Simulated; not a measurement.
# CuSn23O48: results and run times by method

The system is a supercell of composition CuSn23O48 with a charge of −2 per cell. A run at the HSE06 level (72 atoms, 1×1×1 shifted k mesh) finished in 1.7 min, on one NVIDIA GB300 GPU and 8 threads of an Arm Neoverse V2.

Cell: 72 atoms, edges of 9.538, 9.538 and 9.636 Å, angles of 90°, 12.18 Å³ per atom. Single points with forces, populations and analysis of states, run with an electronic-structure code. Settings: a 1×1×1 shifted k mesh; spin-polarised; symmetry off. Hardware for each run: one NVIDIA GB300 GPU and 8 threads of an Arm Neoverse V2.

| Method | Basis | Gap (eV) | Largest force (eV/Å) | Net moment (μB) | Wall time |
| --- | --- | --- | --- | --- | --- |
| r²SCAN | PAW, 500 eV | 0.51 | 0.700 | 1.00 | 9.8 s |
| HSE06 | PAW, 420 eV | 2.51 | 0.609 | 1.00 | 1.7 min |

No cost ratio is given, since the runs differ in settings. The forces show that the atoms are well away from equilibrium.

The HSE06 run was launched with `dft run in.yaml --threads 8 --pin off --max-ram 118750MiB --runs-dir r --events-out ev --progress --plain --backend cuda --devices 0,`.

Times are wall-clock times, each measured once on a shared host, where other jobs can slow it. Other jobs may have used the GPU too. The program was a development build of December 2026, and later builds may differ in speed. With spin, its times can include a search for a lower state. Gaps lie between the cell's highest filled and lowest empty level on the k mesh. The results hold for the settings shown, and need not be converged.
